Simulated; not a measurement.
C3H3FLi at 3 levels of theory: results, times and hardware

C3H3FLi has 8 atoms, and is taken here with a charge of −1 and with spin multiplicity 1. A run at the CCSD(T)/def2-SVPD level (119 basis functions) took 46 s, on 2 threads of an AMD EPYC (Zen 3). Every run below took under a minute.

Neighbour distances: C–C 1.26 to 1.38 Å, Li–F 1.67 Å, Li–C 2.22 to 2.27 Å, C–H 1.09 to 1.10 Å. Single points, computed with an electronic-structure code. Each run used 2 threads of an AMD EPYC (Zen 3).

Method   Basis                        Energy (hartree)  Correlation energy (hartree)  Wall time  Notes
MP2      def2-TZVPPD (224 functions)  −223.13656        −0.81200                      17 s       4 frozen orbitals
CCSD(T)  def2-SVPD (119 functions)    −222.77955        −0.70239                      46 s       4 frozen orbitals

No ratio is drawn from the two times, since the runs differ in settings.

Another geometry was used too. Neighbour distances: C–C 1.22 to 1.40 Å, Li–F 1.62 Å, Li–C 2.07 to 2.47 Å, C–H 1.06 to 1.10 Å. Single point, computed with an electronic-structure code. Settings: def2-SVPD (119 functions); no search from other starts. r²SCAN-D4 took 5.7 s on 2 threads of an AMD EPYC (Zen 3). Result: energy −223.23895 hartree.

The CCSD(T)/def2-SVPD run was launched with:
    dft run input.yaml --threads 2 --pin off --max-ram 4350MiB --events-out events.jsonl --progress --plain --runs-dir runs

Each time is the wall time of a single run on a shared host, where other jobs can slow it. The program was a development build of December 2026, and later builds may differ in speed. Unless noted, its times include a search for a lower state from other starts. The results hold for the settings shown, and need not be converged.
